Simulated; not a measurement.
# TiI3Cl at 2 levels of theory: results, times and hardware

TiI3Cl has 5 atoms, and is taken here with a charge of −1 and with spin multiplicity 2. A run at the PBE0/def2-SVPD level (166 basis functions) needed 17 s, on 2 threads of an Arm Neoverse V1. Every run below took under a minute.

Neighbour distances: Ti–I 2.53 Å, Ti–Cl 2.16 Å. Single point, run with an electronic-structure code. Settings: def2-mTZVP (163 functions); unrestricted; density fitting; core potential. revPBE0-D3(BJ) took 12 s on 4 threads of an Intel Xeon 6975P-C (Granite Rapids). Result: energy −2202.86646 hartree.

Another geometry was used too. Neighbour distances: Ti–I 2.53 Å, Ti–Cl 2.15 Å. Single point, computed with an electronic-structure code. Settings: def2-SVPD (166 functions); unrestricted; no search from other starts; core potential. PBE0 took 17 s on 2 threads of an Arm Neoverse V1. Result: energy −2202.56378 hartree.

The PBE0/def2-SVPD run was launched with `dft run input.yaml --threads 2 --pin off --max-ram 6090MiB --events-out events.jsonl --progress --plain --runs-dir runs`.

Each time is the wall time of a single run on a host shared with other jobs, which makes it rough. The times of the program are those of a development build of December 2026. Unless noted, its times include a search for a lower state from other starts. Results belong to these settings; their convergence is not shown here.
